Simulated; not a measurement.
# CHBF2 at 2 levels of theory: results, times and hardware

CHBF2 (SMILES [CH+]=[B-](F)F) has 5 atoms, and is taken here as neutral and with spin multiplicity 3, which need not be its ground state. A run at the CCSD(T)/def2-TZVPP level (138 basis functions) finished in 3.3 min, on 1 thread of an Intel Xeon at 2.5 GHz (Skylake/Cascade Lake). Every run below took under five minutes.

Neighbour distances: B–F 1.32 to 1.33 Å, B–C 1.52 Å, C–H 1.09 Å. Single points, computed with an electronic-structure code. Settings: unrestricted. Hardware for each run: 1 thread of an Intel Xeon at 2.5 GHz (Skylake/Cascade Lake).
- PBE0 (def2-TZVPD, 163 functions; also forces): 13 s; energy −263.08035 hartree, dipole 1.74 D
- CCSD(T) (def2-TZVPP, 138 functions; 4 frozen orbitals): 3.3 min; energy −262.90186 hartree, correlation energy −0.72798 hartree

No ratio is drawn from the two times, since the runs differ in settings.

The CCSD(T)/def2-TZVPP run was launched with `dft run input.yaml --threads 1 --pin off --max-ram 2610MiB --events-out events.jsonl --progress --plain --runs-dir runs`.

Times are wall-clock times, each measured once on a host shared with other jobs, which makes it rough. The times of the program are those of a development build of December 2026. Unless noted, its times include a search for a lower state from other starts. Results belong to these settings; their convergence is not shown here.
